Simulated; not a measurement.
What HF and r²SCAN cost for AlGeSiH3F

AlGeSiH3F (SMILES [F][AlH][Ge+]=[SiH2]) has 7 atoms, and is taken here with a charge of +1 and with spin multiplicity 1. A run at the r²SCAN-D4/def2-SVP level (97 basis functions) took 1.7 s, on 1 thread of an Intel Xeon 6975P-C (Granite Rapids). Every run below took under ten seconds.

Neighbour distances include: Ge–Si 2.42 Å, Al–Ge 2.52 Å, Al–F 1.67 Å, Si–H 1.48 Å. Single points, computed with an electronic-structure code. Hardware for each run: 1 thread of an Intel Xeon 6975P-C (Granite Rapids).

Method     Basis                    Energy (hartree)  HOMO–LUMO gap (eV)  Wall time  Notes
r²SCAN-D4  def2-SVP (97 functions)  −2709.70275       2.36                1.7 s      no search from other starts
HF         STO-3G (44 functions)    −2675.94381       –                   0.26 s

No ratio is drawn from the two times, since the runs differ in settings.

The r²SCAN-D4/def2-SVP run was launched with:
    dft run input.yaml --threads 1 --pin off --max-ram 2610MiB --events-out events.jsonl --progress --plain --runs-dir runs

Each time is the wall time of a single run on a shared host, where other jobs can slow it. The times of the program are those of a development build of December 2026. Unless noted, its times include a search for a lower state from other starts. The results hold for the settings shown, and need not be converged.
